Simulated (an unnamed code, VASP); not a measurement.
# Timings for WMoSe4: r²SCAN

The system is a crystal of composition WMoSe4. A relaxation of cell and atoms at the r²SCAN+rVV10 level (6 atoms, 4×4×8 k mesh) took 58 min in VASP, with 1 MPI rank on an AMD EPYC (Zen 5).

Starting cell: 6 atoms, space group Cmmm, edges of 6.130, 6.130 and 3.333 Å, angles of 90°, 20.88 Å³ per atom. Relaxation of cell and atoms, run with VASP 6.6.1. Settings: plane waves to 550 eV with PAW (Mo_sv, Se, W_sv); a 4×4×8 k mesh; no spin polarisation. r²SCAN+rVV10 took 58 min with 1 MPI rank on an AMD EPYC (Zen 5). Result: relaxed volume 21.26 Å³/atom, no gap.

The time of r²SCAN+rVV10 includes a first relaxation with PBE, which took 14 min.

Starting cell: 6 atoms, space group Cmmm, edges of 6.871, 6.871 and 4.603 Å, angles of 90°, 90° and 91.4°, 36.21 Å³ per atom. Relaxation of cell and atoms, run with the unnamed code. Further output: fields on a grid. Settings: plane waves to 420 eV with PAW; a 4×4×4 k mesh; no spin polarisation; PBEsol on 2 threads of an AMD EPYC 7R13 (Zen 3). Result: relaxed volume 20.88 Å³/atom, no gap.

Each step of the r²SCAN+rVV10 run was launched with `mpirun -np 1 vasp_std > vasp.out`.

Times are wall-clock times, each measured once on a shared host, where other jobs can slow it. Results belong to these settings; their convergence is not shown here.
